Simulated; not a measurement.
Ti23CdO48: results and run times by method

The system is a supercell of composition Ti23CdO48. A run at the HSE06 level (72 atoms, 1×1×1 shifted k mesh) finished in 18 s, on one NVIDIA GB200 GPU and 8 threads of an Arm Neoverse V2.

Cell: 72 atoms, edges of 9.183, 9.183 and 8.817 Å, angles of 90°, 10.33 Å³ per atom. Single points with forces, populations and analysis of states, computed with an electronic-structure code. Settings: a 1×1×1 shifted k mesh; no spin polarisation; symmetry off. Each run used one NVIDIA GB200 GPU and 8 threads of an Arm Neoverse V2.

Method  Basis        Gap (eV)  Largest force (eV/Å)  Wall time
r²SCAN  PAW, 500 eV  0.26      0.091                 4.0 s
HSE06   PAW, 420 eV  0.52      0.420                 18 s

No ratio is drawn from the two times, since the runs differ in settings. At one k point in this cell, the results of HSE06 may be off.

The HSE06 run was launched with:
    dft run in.yaml --threads 8 --pin off --max-ram 118750MiB --runs-dir r --events-out ev --progress --plain --backend cuda --devices 0, --max-vram 170GiB

Each time is the wall time of a single run on a host shared with other jobs, which makes it rough. Other jobs may have used the GPU too. The program was a development build of December 2026, and later builds may differ in speed. Gaps lie between the cell's highest filled and lowest empty level on the k mesh. The 1×1×1 mesh is coarse, and a denser one would cost more. Results belong to these settings; their convergence is not shown here.
